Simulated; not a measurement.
Timings for CH3Cl2ISi: LC-ωPBE and ωB97X

CH3Cl2ISi has 8 atoms, and is taken here with a charge of +1 and with spin multiplicity 2. A run at the ωB97X/def2-SVPD level (157 basis functions) needed 24 s, on 4 threads of an Intel Xeon Platinum 8581C (Emerald Rapids). Every run below took under a minute.

Neighbour distances: Si–I 2.43 Å, Si–Cl 2.04 Å, Si–C 1.85 Å, C–H 1.09 Å. Single point, computed with an electronic-structure code. Settings: def2-SVPD (157 functions); unrestricted; density fitting; core potential. ωB97X took 24 s on 4 threads of an Intel Xeon Platinum 8581C (Emerald Rapids). Result: energy −1546.93271 hartree.

Another geometry was used too. Neighbour distances: Si–I 2.40 Å, Si–Cl 2.02 to 2.07 Å, Si–C 1.80 Å, C–H 1.02 to 1.17 Å. The geometry need not be a minimum. Single point, computed with an electronic-structure code. Settings: STO-3G (62 functions); unrestricted. LC-ωPBE took 2.4 s on 4 threads of an Intel Xeon Platinum 8581C (Emerald Rapids). Result: energy −8087.56927 hartree.

The ωB97X/def2-SVPD run was launched with:
    dft run in.yaml --threads 4 --pin off --events-out ev --progress --plain --max-ram 10444MiB

Times are wall-clock times, each measured once on a host shared with other jobs, which makes it rough. The program was a development build of December 2026, and later builds may differ in speed. Unless noted, its times include a search for a lower state from other starts. The results hold for the settings shown, and need not be converged.
